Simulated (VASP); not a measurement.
# How long does r²SCAN take for PmO?

The system is a crystal of composition PmO. A run at the r²SCAN+U level (2 atoms, 7×7×7 k mesh) finished in 2.2 min in VASP, with 1 MPI rank on an Intel Xeon. Every run below took under five minutes.

Cell: 2 atoms, space group Fm-3m, edges of 3.374 Å, angles of 60°, 13.58 Å³ per atom. Single points, computed with VASP 6.6.1. Settings: a 7×7×7 k mesh. Each run used 1 MPI rank on an Intel Xeon.

| Method | Basis | Gap (eV) | Pressure (GPa) | Net moment (μB) | Wall time | Notes |
| --- | --- | --- | --- | --- | --- | --- |
| LDA+U | PAW (O, Pm), 600 eV | none | 11.8 | – | 14 s | U = 4 eV on Pm; no spin polarisation |
| r²SCAN+U | PAW (O, Pm), 800 eV | none | 26.0 | 4.58 | 2.2 min | U = 4 eV on Pm; spin-polarised; also populations |

No ratio is drawn from the two times, since the runs differ in settings. The time of r²SCAN+U includes a first step with PBE, which took 50 s.

Each step of the r²SCAN+U run was launched with `mpirun -np 1 vasp_std > vasp.out`.

Each time is the wall time of a single run on a shared host, where other jobs can slow it. Some runs may not have reached the lowest state. Results belong to these settings; their convergence is not shown here.
